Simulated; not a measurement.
# How long does CCSD(T) take for CH6OSSiSn?

CH6OSSiSn (SMILES C[S][Sn][O][SiH3]) has 11 atoms, and is taken here as neutral and with spin multiplicity 1. A run at the CCSD(T)/def2-TZVPP level (280 basis functions) finished in 12 s, on one NVIDIA H100 GPU and 2 threads of an AMD EPYC 7R13 (Zen 3). Every run below took under a minute.

Neighbour distances include: Sn–S 2.41 Å, Sn–O 1.99 Å, C–S 1.81 Å, Si–O 1.63 Å. Single points, computed with an electronic-structure code. Settings: core potential. Each run used one NVIDIA H100 GPU and 2 threads of an AMD EPYC 7R13 (Zen 3).

| Method | Basis | Energy (hartree) | Correlation energy (hartree) | HOMO–LUMO gap (eV) | Dipole (D) | Wall time | Notes |
| --- | --- | --- | --- | --- | --- | --- | --- |
| BLYP-D4 | def2-TZVPP (280 functions) | −1019.03492 | – | 2.93 | – | 6.0 s |  |
| revPBE-D4 | def2-TZVPP (280 functions) | −1019.00283 | – | 3.04 | – | 3.9 s |  |
| B97M-V | def2-TZVPP (280 functions) | −1018.90274 | – | 3.30 | – | 10 s |  |
| r²SCAN-D4 | def2-TZVPP (280 functions) | −1019.06790 | – | 3.32 | 0.44 | 9.0 s | also forces |
| HSE06-D4 | def2-TZVPP (280 functions) | −1018.69701 | – | 3.98 | – | 7.0 s |  |
| PBE0-D4 | def2-TZVPP (280 functions) | −1018.71895 | – | 4.73 | – | 8.0 s |  |
| r²SCAN0-D4 | def2-TZVPP (280 functions) | −1019.01370 | – | 4.93 | – | 6.0 s |  |
| PBE-QIDH | def2-TZVPP (280 functions) | −1018.32639 | – | – | – | 6.5 s | 16 frozen orbitals |
| MP2 | def2-QZVPP (516 functions) | −1017.53881 | −1.29330 | – | – | 6.0 s | 16 frozen orbitals |
| RPA@PBE | def2-TZVPP (280 functions) | −1017.77174 | −1.63296 | – | – | 6.5 s | 16 frozen orbitals |
| CCSD(T) | def2-TZVPP (280 functions) | −1017.31847 | −1.10148 | – | – | 12 s | 16 frozen orbitals |

No ratio to BLYP-D4/def2-TZVPP is drawn for the higher levels, because of different settings or a GPU on a shared host.

The CCSD(T)/def2-TZVPP run was launched with `dft run in.yaml --threads 2 --pin off --events-out ev --progress --plain --max-ram 32768MiB --backend cuda --devices 0, --max-vram 18GiB`.

Each time is the wall time of a single run on a host shared with other jobs, which makes it rough. Other jobs may have used the GPU too. The times of the program are those of a development build of December 2026. Unless noted, its times include a search for a lower state from other starts. Results belong to these settings; their convergence is not shown here.
